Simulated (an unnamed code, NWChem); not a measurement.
# What r²SCAN and CCSD(T) cost for C3H8F2Si

C3H8F2Si (SMILES CC(C)[SiH](F)F) has 14 atoms, and is taken here as neutral and with spin multiplicity 1. A run at the CCSD(T)/def2-SVP level (128 basis functions) finished in 41 s in the unnamed code, on 2 threads of an Intel Xeon at 2.7 GHz.

Neighbour distances include: Si–F 1.62 Å, Si–C 1.86 Å, C–C 1.53 Å, Si–H 1.48 Å. Single points, run with the unnamed code. Each one ran with 2 threads of an Intel Xeon at 2.7 GHz.

| Method | Basis | Energy (hartree) | Correlation energy (hartree) | Wall time | Notes |
| --- | --- | --- | --- | --- | --- |
| MP2 | def2-TZVPP (309 functions) | −607.51888 | −1.14961 | 17 s | 10 frozen orbitals |
| CCSD(T) | def2-SVP (128 functions) | −606.84884 | −0.97760 | 41 s | 10 frozen orbitals |

No cost ratio is given, since the runs differ in settings.

Another geometry was used too. Neighbour distances include: Si–F 1.59 Å, Si–C 1.85 Å, C–C 1.53 Å, Si–H 1.48 Å. Single point with forces, computed with NWChem 7.3.0. Settings: 6-31G*, B3LYP. Result: energy −608.44150 hartree.

Another geometry was used too. Neighbour distances include: Si–F 1.60 Å, Si–C 1.90 Å, C–C 1.53 Å, Si–H 1.44 Å. Single point, computed with the unnamed code. Settings: def2-SVP (128 functions); no search from other starts. r²SCAN-D4 took 3.9 s on 2 threads of an Intel Xeon at 2.7 GHz. Result: energy −607.92193 hartree.

The CCSD(T)/def2-SVP run was launched with `dft run input.yaml --threads 2 --pin off --max-ram 4350MiB --events-out events.jsonl --progress --plain --runs-dir runs`.

Each time is the wall time of a single run on a shared host, where other jobs can slow it. The times of the unnamed code are those of a development build of December 2026. Unless noted, its times include a search for a lower state from other starts. Results belong to these settings; their convergence is not shown here.
